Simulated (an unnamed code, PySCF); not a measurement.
# The cost of calculations on C2H7OSb

C2H7OSb has 11 atoms, and is taken here as neutral and with spin multiplicity 1.

Neighbour distances: Sb–O 1.97 Å, C–Sb 2.15 Å, O–H 0.96 Å, C–H 1.09 Å. Single points, computed with PySCF 2.14.0. Settings: density fitting; core potential. Hardware for each run: 2 threads of an Intel Xeon 6975P-C (Granite Rapids).

| Method | Basis | Energy (hartree) | Correlation energy (hartree) | HOMO–LUMO gap (eV) | Dipole (D) | Wall time | Notes |
| --- | --- | --- | --- | --- | --- | --- | --- |
| PBE-D4 | def2-TZVPP (241 functions) | −395.79172 | – | 4.69 | 2.12 | 17 s |  |
| SVWN5 | def2-TZVPP (241 functions) | −394.31717 | – | 4.63 | 2.22 | 12 s |  |
| r²SCAN-D4 | def2-TZVPP (241 functions) | −395.99281 | – | 5.20 | 2.21 | 28 s |  |
| B3LYP-D4 | def2-TZVPP (241 functions) | −396.08807 | – | 6.11 | 2.18 | 13 s |  |
| PBE0-D4 | def2-TZVPP (241 functions) | −395.81478 | – | 6.53 | 2.25 | 12 s |  |
| ωB97M-V | def2-TZVPP (241 functions) | −395.86874 | – | 10.33 | 2.23 | 77 s |  |
| PBE-QIDH | def2-TZVPP (241 functions) | −395.58925 | – | – | – | 15 s | 7 frozen orbitals |
| MP2 | def2-TZVPP (241 functions) | −394.96883 | −0.96021 | – | – | 4.2 s | 7 frozen orbitals |
| CCSD(T) | def2-TZVP (185 functions) | −395.00064 | −0.99583 | – | – | 8.5 min | 7 frozen orbitals |

With matching settings and hardware, ωB97M-V/def2-TZVPP took about 4.4 times as long as PBE-D4/def2-TZVPP, PBE-QIDH/def2-TZVPP about 0.88 times and MP2/def2-TZVPP about 0.24 times. A ratio under one can come from fewer iterations or a quieter host. No ratio to PBE-D4/def2-TZVPP is drawn for CCSD(T)/def2-TZVP, since the runs differ in settings.

Another geometry was used too. Neighbour distances: Sb–O 1.98 Å, C–Sb 2.14 Å, O–H 0.96 Å, C–H 1.09 Å. Single points, computed with the unnamed code. Settings: core potential. Each run used 4 threads of an Arm Neoverse V2.

| Method | Basis | Energy (hartree) | Correlation energy (hartree) | HOMO–LUMO gap (eV) | Dipole (D) | Notes |
| --- | --- | --- | --- | --- | --- | --- |
| PBE-D4 | def2-TZVPP (241 functions) | −395.79276 | – | 4.34 | 1.14 | also forces |
| r²SCAN-D4 | def2-TZVPP (241 functions) | −395.99423 | – | 4.84 | 1.18 | also forces |
| PBE0-D4 | def2-TZVPP (241 functions) | −395.81583 | – | 6.17 | – |  |
| B2PLYP | def2-TZVPP (241 functions) | −395.64957 | – | – | – | 7 frozen orbitals |
| MP2 | def2-QZVPP (463 functions) | −395.26414 | −1.24381 | – | – | 7 frozen orbitals |
| CCSD(T) | def2-TZVPP (241 functions) | −395.02538 | −1.01593 | – | – | 7 frozen orbitals |

The CCSD(T)/def2-TZVPP run was launched with `dft run in.yaml --threads 4 --pin off --events-out ev --progress --plain --max-ram 10444MiB`.

Each time is the wall time of a single run on a shared host, where other jobs can slow it. The unnamed code was a development build of December 2026. Results belong to these settings; their convergence is not shown here.
